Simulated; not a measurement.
# What PBEsol and r²SCAN cost for RhGe2

The system is a crystal of composition RhGe2. A relaxation of cell and atoms at the r²SCAN level (3 atoms, 12×12×12 k mesh) took 63 s, on 1 thread of an Arm Neoverse V2. Every run below took under five minutes.

Starting cell: 3 atoms, space group Fm-3m, edges of 4.229 Å, angles of 60°, 17.83 Å³ per atom. Relaxation of cell and atoms, computed with an electronic-structure code. Settings: plane waves to 500 eV with PAW; a 12×12×12 k mesh; no spin polarisation. r²SCAN took 63 s on 1 thread of an Arm Neoverse V2. Result: relaxed volume 16.99 Å³/atom, no gap.

Starting cell: 3 atoms, space group Fm-3m, edges of 4.151 Å, angles of 60°, 16.86 Å³ per atom. Relaxation of cell and atoms, computed with an electronic-structure code. Settings: plane waves to 420 eV with PAW; a 12×12×12 k mesh; no spin polarisation. PBEsol took 15 s on 1 thread of an Arm Neoverse V2. Result: relaxed volume 16.82 Å³/atom, no gap.

The r²SCAN run was launched with `dft run input.yaml --threads 1 --pin off --max-ram 2560MiB --backend cpu --events-out ev --progress --plain --runs-dir out`.

Each time is the wall time of a single run on a shared host, where other jobs can slow it. The program was a development build of December 2026, and later builds may differ in speed. The results hold for the settings shown, and need not be converged.
